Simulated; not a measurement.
# Timings for CH4BF2N: HF and r²SCAN

CH4BF2N (SMILES FBNCF) has 9 atoms, and is taken here as neutral and with spin multiplicity 1. A run at the r²SCAN-D4/def2-SVP level (90 basis functions) finished in 2.9 s, on 1 thread of an Arm Neoverse V1. Every run below took under ten seconds.

Neighbour distances include: C–F 1.38 Å, B–F 1.33 Å, C–N 1.42 Å, B–N 1.39 Å. Single points, run with an electronic-structure code. Each one ran with 1 thread of an Arm Neoverse V1.

| Method | Basis | Energy (hartree) | Wall time | Notes |
| --- | --- | --- | --- | --- |
| r²SCAN-D4 | def2-SVP (90 functions) | −319.49067 | 2.9 s | no search from other starts |
| HF | STO-3G (29 functions) | −314.01487 | 0.20 s |  |

No cost ratio is given, since the runs differ in settings.

The r²SCAN-D4/def2-SVP run was launched with `dft run input.yaml --threads 1 --pin off --max-ram 2610MiB --events-out events.jsonl --progress --plain --runs-dir runs`.

Times are wall-clock times, each measured once on a host shared with other jobs, which makes it rough. The times of the program are those of a development build of December 2026. Unless noted, its times include a search for a lower state from other starts. The results hold for the settings shown, and need not be converged.
